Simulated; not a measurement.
# MgCd5S6 at 2 levels of theory: results, times and hardware

The system is a crystal of composition MgCd5S6. A run at the r²SCAN level (12 atoms, 8×8×2 k mesh) needed 14 min, on 1 thread of an Intel Xeon Platinum 8259CL (Cascade Lake).

Cell: 12 atoms, space group P-4m2, edges of 4.168, 4.168 and 17.620 Å, angles of 90°, 25.51 Å³ per atom. Single points with forces and stress, run with an electronic-structure code. Settings: no spin polarisation.
- PBE (plane waves to 420 eV with PAW; 4×4×1 mesh): 3.2 s on 4 threads of an Arm Neoverse V2; gap 1.30 eV, pressure 0.0 GPa, largest force 0.009 eV/Å
- r²SCAN (plane waves to 500 eV with PAW; 8×8×2 mesh; also bands on a path, DOS, populations and fields on a grid): 14 min on 1 thread of an Intel Xeon Platinum 8259CL (Cascade Lake); gap 1.76 eV, pressure −1.4 GPa, largest force 0.027 eV/Å

No cost ratio is given, since the runs differ in hardware and settings.

The r²SCAN run was launched with `dft run input.yaml --threads 1 --pin off --max-ram 2560MiB --backend cpu --events-out ev --progress --plain --runs-dir out`.

Times are wall-clock times, each measured once on a host shared with other jobs, which makes it rough. The times of the program are those of a development build of December 2026. Gaps are read on the k mesh, which can miss the band edges. The results hold for the settings shown, and need not be converged.
